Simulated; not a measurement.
# What r²SCAN and CCSD(T) cost for AlGeNHCl

AlGeNHCl (SMILES [Cl][Al]1[NH+]=[Ge-]1) has 5 atoms, and is taken here as neutral and with spin multiplicity 1. A run at the CCSD(T)/def2-TZVP level (159 basis functions) took 37 s, on 2 threads of an Arm Neoverse V1. Every run below took under a minute.

Neighbour distances include: Al–Ge 2.43 Å, Ge–N 1.83 Å, Al–Cl 2.04 Å, Al–N 1.87 Å. Single points, run with an electronic-structure code. Each run used 2 threads of an Arm Neoverse V1.

| Method | Basis | Energy (hartree) | Wall time | Notes |
| --- | --- | --- | --- | --- |
| r²SCAN-D4 | def2-SVP (87 functions) | −2834.44929 | 1.7 s | no search from other starts |
| HF | STO-3G (42 functions) | −2799.71276 | 0.23 s |  |

No ratio is drawn from the two times, since the runs differ in settings.

Another geometry was used too. Neighbour distances include: Al–Ge 2.43 Å, Ge–N 1.88 Å, Al–Cl 2.11 Å, Al–N 1.80 Å. Single point, run with an electronic-structure code. Settings: def2-TZVP (159 functions). CCSD(T) (20 frozen orbitals) took 37 s on 2 threads of an Arm Neoverse V1. Result: energy −2832.67472 hartree, correlation energy −0.74142 hartree.

The CCSD(T)/def2-TZVP run was launched with `dft run input.yaml --threads 2 --pin off --max-ram 4350MiB --events-out events.jsonl --progress --plain --runs-dir runs`.

Each time is the wall time of a single run on a shared host, where other jobs can slow it. The times of the program are those of a development build of December 2026. Unless noted, its times include a search for a lower state from other starts. The results hold for the settings shown, and need not be converged.
